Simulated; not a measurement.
# The cost of calculations on AlBH3SO

AlBH3SO has 7 atoms, and is taken here with a charge of −1 and with spin multiplicity 1. A run at the CCSD(T)/def2-TZVPPD level (227 basis functions) needed 70 s, on 2 threads of an AMD EPYC 7B13 (Zen 3).

Neighbour distances include: Al–S 2.30 Å, B–S 1.84 Å, Al–O 1.81 Å, Al–B 2.35 Å. Single points, computed with an electronic-structure code. Settings: def2-TZVPPD (227 functions). Hardware for each run: 2 threads of an AMD EPYC 7B13 (Zen 3).
- PBE-D4: 2.8 s; energy −742.34916 hartree
- r²SCAN-D4: 5.0 s; energy −742.67425 hartree
- B3LYP-D4: 3.9 s; energy −742.83681 hartree
- PBE0-D4: 3.9 s; energy −742.41094 hartree, HOMO–LUMO gap 5.83 eV
- ωB97M-V: 12 s; energy −742.70581 hartree
- CCSD(T) (12 frozen orbitals): 70 s; energy −741.67447 hartree, correlation energy −0.67057 hartree

With matching settings and hardware, r²SCAN-D4 took about 1.8 times as long as PBE-D4, ωB97M-V about 4.2 times and CCSD(T) about 25 times.

The CCSD(T) run was launched with `dft run in.yaml --threads 2 --pin off --events-out ev --progress --plain --max-ram 4352MiB`.

Times are wall-clock times, each measured once on a host shared with other jobs, which makes it rough. The times of the program are those of a development build of December 2026. Unless noted, its times include a search for a lower state from other starts. Results belong to these settings; their convergence is not shown here.
